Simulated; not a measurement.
# Ca32CF63: results and run times by method

The system is a supercell of composition Ca32CF63 with a charge of −2 per cell. A run at the HSE06 level (96 atoms, 1×1×1 shifted k mesh) finished in 63 s, on one NVIDIA GB200 GPU and 8 threads of an Arm Neoverse V2. Every run below took under five minutes.

Cell: 96 atoms, edges of 10.843 Å, angles of 90°, 13.28 Å³ per atom. Single point with forces, populations and analysis of states, computed with an electronic-structure code. Settings: plane waves to 420 eV with PAW; a 1×1×1 shifted k mesh; spin-polarised; symmetry off. HSE06 took 63 s on one NVIDIA GB200 GPU and 8 threads of an Arm Neoverse V2. Result: gap 1.97 eV, largest force 0.073 eV/Å, net moment 1.00 μB.

Starting cell: 96 atoms, edges of 10.843 Å, angles of 90°, 13.28 Å³ per atom. Its atoms' positions may differ from those above. Relaxation of the atoms, run with an electronic-structure code. Further output: populations. Settings: plane waves to 420 eV with PAW; a 1×1×1 shifted k mesh; spin-polarised; symmetry off. PBEsol took 8.6 s on one NVIDIA GB200 GPU and 8 threads of an Arm Neoverse V2. Result: gap 0.48 eV, net moment 1.00 μB.

The HSE06 run was launched with `dft run in.yaml --threads 8 --pin off --max-ram 118750MiB --runs-dir r --events-out ev --progress --plain --backend cuda --devices 0, --max-vram 170GiB`.

Times are wall-clock times, each measured once on a shared host, where other jobs can slow it. Other jobs may have used the GPU too. The program was a development build of December 2026, and later builds may differ in speed. With spin, its times can include a search for a lower state. Gaps lie between the cell's highest filled and lowest empty level on the k mesh. The results hold for the settings shown, and need not be converged.
